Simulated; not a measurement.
# Timings for HfSiNH4F3: PBE, CCSD(T) and more

HfSiNH4F3 has 10 atoms, and is taken here with a charge of +1 and with spin multiplicity 2. A run at the CCSD(T)/def2-SVP level (126 basis functions) finished in 2.1 min, on 4 threads of an Arm Neoverse V1, building on an earlier run.

Neighbour distances include: Hf–Si 3.36 Å, Hf–F 1.92 Å, Hf–N 2.04 Å, Si–N 1.76 Å. Single points, computed with an electronic-structure code. Settings: unrestricted; no search from other starts; core potential. Each run used 4 threads of an Arm Neoverse V1.

| Method | Basis | Energy (hartree) | Correlation energy (hartree) | Wall time | Notes |
| --- | --- | --- | --- | --- | --- |
| PBE-D4 | def2-TZVP (225 functions) | −693.85655 | – | 4.7 s | started from an earlier run |
| r²SCAN-D4 | def2-TZVP (225 functions) | −694.17849 | – | 10 s | started from an earlier run |
| PBE0-D4 | def2-TZVP (225 functions) | −693.83791 | – | 8.5 s |  |
| CCSD(T) | def2-SVP (126 functions) | −692.18245 | −1.07751 | 2.1 min | 9 frozen orbitals; started from an earlier run |

No ratio to PBE-D4/def2-TZVP is drawn for r²SCAN-D4/def2-TZVP, PBE0-D4/def2-TZVP or CCSD(T)/def2-SVP, because of different settings or a start from an earlier run.

The CCSD(T)/def2-SVP run was launched with `dft run in.yaml --threads 4 --pin off --events-out ev --progress --plain --max-ram 4787MiB`.

Times are wall-clock times, each measured once on a host shared with other jobs, which makes it rough. The times of the program are those of a development build of December 2026. The results hold for the settings shown, and need not be converged.
